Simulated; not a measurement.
# Timings for C2H2AlFMg: HF and r²SCAN

C2H2AlFMg (SMILES C#[C][Al]([F])[MgH]) has 7 atoms, and is taken here as neutral and with spin multiplicity 1. A run at the r²SCAN-D4/def2-SVP level (88 basis functions) took 5.4 s, on 1 thread of an AMD EPYC (Zen 3). Every run below took under ten seconds.

Neighbour distances include: Mg–Al 2.50 Å, Al–F 1.67 Å, Al–C 2.00 Å, C–C 1.22 Å. Single points, computed with an electronic-structure code. Hardware for each run: 1 thread of an AMD EPYC (Zen 3).

| Method | Basis | Energy (hartree) | Wall time | Notes |
| --- | --- | --- | --- | --- |
| r²SCAN-D4 | def2-SVP (88 functions) | −619.31709 | 5.4 s | no search from other starts |
| HF | STO-3G (35 functions) | −610.03848 | 0.59 s |  |

No ratio is drawn from the two times, since the runs differ in settings.

The r²SCAN-D4/def2-SVP run was launched with `dft run input.yaml --threads 1 --pin off --max-ram 2610MiB --events-out events.jsonl --progress --plain --runs-dir runs`.

Times are wall-clock times, each measured once on a shared host, where other jobs can slow it. The times of the program are those of a development build of December 2026. Unless noted, its times include a search for a lower state from other starts. The results hold for the settings shown, and need not be converged.
